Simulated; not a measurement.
# How long does PBE0 take for C6H21Al3O3?

C6H21Al3O3 has 33 atoms, and is taken here with a charge of +1 and with spin multiplicity 2. A run at the PBE0-D4/def2-SVP level (285 basis functions) took 24 s, on 4 threads of an Arm Neoverse V1. Every run below took under a minute.

Neighbour distances: Al–O 1.88 to 1.89 Å, Al–C 1.97 to 1.98 Å, O–H 0.97 to 0.98 Å, C–H 1.11 Å. Single points, run with an electronic-structure code. Settings: def2-SVP (285 functions); unrestricted; no search from other starts. Hardware for each run: 4 threads of an Arm Neoverse V1.
- PBE-D4 (started from an earlier run): 15 s; energy −1192.73625 hartree
- PBE0-D4: 24 s; energy −1192.84831 hartree

No ratio is drawn from the two times, since the runs differ in settings.

The PBE0-D4 run was launched with `dft run in.yaml --threads 4 --pin off --events-out ev --progress --plain --max-ram 6963MiB`.

Times are wall-clock times, each measured once on a host shared with other jobs, which makes it rough. The times of the program are those of a development build of December 2026. Results belong to these settings; their convergence is not shown here.
